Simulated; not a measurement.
# Timings for Pb3O2: PBE, CCSD(T) and more

Pb3O2 has 5 atoms, and is taken here as neutral and with spin multiplicity 5, which need not be its ground state. A run at the CCSD(T)/def2-SVP level (106 basis functions) needed 28 s, on 4 threads of an Arm Neoverse V1, building on an earlier run.

Neighbour distances: Pb–Pb 3.53 Å, Pb–O 2.34 Å. Single points, run with an electronic-structure code. Settings: unrestricted; no search from other starts; core potential; started from an earlier run. Each run used 4 threads of an Arm Neoverse V1.

| Method | Basis | Energy (hartree) | Correlation energy (hartree) | Wall time | Notes |
| --- | --- | --- | --- | --- | --- |
| PBE-D4 | def2-TZVP (212 functions) | −729.11279 | – | 5.5 s |  |
| r²SCAN-D4 | def2-TZVP (212 functions) | −729.35449 | – | 14 s |  |
| B3LYP-D4 | def2-TZVP (212 functions) | −729.35482 | – | 11 s |  |
| PBE0-D4 | def2-TZVP (212 functions) | −728.97770 | – | 13 s |  |
| r²SCAN0-D4 | def2-TZVP (212 functions) | −729.12669 | – | 48 s |  |
| MP2 | def2-TZVP (212 functions) | −726.89279 | −1.60794 | 22 s | 14 frozen orbitals |
| CCSD(T) | def2-SVP (106 functions) | −725.74208 | −0.65704 | 28 s | 14 frozen orbitals |

No ratio to PBE-D4/def2-TZVP is drawn for the higher levels, because of different settings or a start from an earlier run.

The CCSD(T)/def2-SVP run was launched with `dft run in.yaml --threads 4 --pin off --events-out ev --progress --plain --max-ram 4787MiB`.

Times are wall-clock times, each measured once on a shared host, where other jobs can slow it. The program was a development build of December 2026, and later builds may differ in speed. The results hold for the settings shown, and need not be converged.
